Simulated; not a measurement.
# Co3Ga at 2 levels of theory: results, times and hardware

The system is a crystal of composition Co3Ga. A relaxation of cell and atoms at the r²SCAN level (4 atoms, 6×6×6 k mesh) finished in 65 s, on 1 thread of an Arm Neoverse V2. Every run below took under five minutes.

Starting cell: 4 atoms, space group Fm-3m, edges of 4.115 Å, angles of 60°, 12.31 Å³ per atom. Relaxations of cell and atoms, run with an electronic-structure code. Further output: populations. Settings: a 6×6×6 k mesh; spin-polarised.

| Method | Basis | Relaxed volume (Å³/atom) | Gap (eV) | Net moment (μB) | Wall time | Hardware |
| --- | --- | --- | --- | --- | --- | --- |
| PBE | PAW, 420 eV | 11.52 | none | 3.82 | 23 s | 1 thread, Intel Xeon Platinum 8375C (Ice Lake) |
| r²SCAN | PAW, 500 eV | 11.40 | none | 5.05 | 65 s | 1 thread, Arm Neoverse V2 |

No cost ratio is given, since the runs differ in hardware and settings.

The r²SCAN run was launched with `dft run input.yaml --threads 1 --pin off --max-ram 3072MiB --backend cpu --events-out ev --progress --plain --runs-dir out`.

Each time is the wall time of a single run on a shared host, where other jobs can slow it. The program was a development build of December 2026, and later builds may differ in speed. Some runs may not have reached the lowest state. The results hold for the settings shown, and need not be converged.
